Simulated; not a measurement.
# The cost of calculations on RuCN3

The system is a crystal of composition RuCN3. A run at the r²SCAN level (5 atoms, 10×8×6 k mesh) needed 20 s, on 1 thread of an AMD EPYC 7R43 (Zen 3). Every run below took under a minute.

Starting cell: 5 atoms, space group Pmmm, edges of 3.578, 3.694 and 3.888 Å, angles of 90°, 10.28 Å³ per atom. Relaxation of cell and atoms, run with an electronic-structure code. Further output: populations. Settings: plane waves to 420 eV with PAW; a 3×3×3 k mesh; spin-polarised. PBE took 17 s on 1 thread of an AMD EPYC 7R43 (Zen 3). Result: relaxed volume 7.47 Å³/atom, no gap, net moment 0.37 μB.

Another cell: 5 atoms, space group Pmmm, edges of 3.251, 3.685 and 5.186 Å, angles of 90°, 12.43 Å³ per atom. Single point with forces and stress, computed with an electronic-structure code. Settings: plane waves to 500 eV with PAW; a 10×8×6 k mesh; no spin polarisation. r²SCAN took 20 s on 1 thread of an AMD EPYC 7R43 (Zen 3). Result: no gap, pressure −4.0 GPa, largest force 0.577 eV/Å.

The forces show that the atoms are well away from equilibrium.

The r²SCAN run was launched with `dft run input.yaml --threads 1 --pin off --max-ram 2560MiB --backend cpu --events-out ev --progress --plain --runs-dir out`.

Each time is the wall time of a single run on a host shared with other jobs, which makes it rough. The times of the program are those of a development build of December 2026. The 3×3×3 mesh is coarse, and a denser one would cost more. The results hold for the settings shown, and need not be converged.
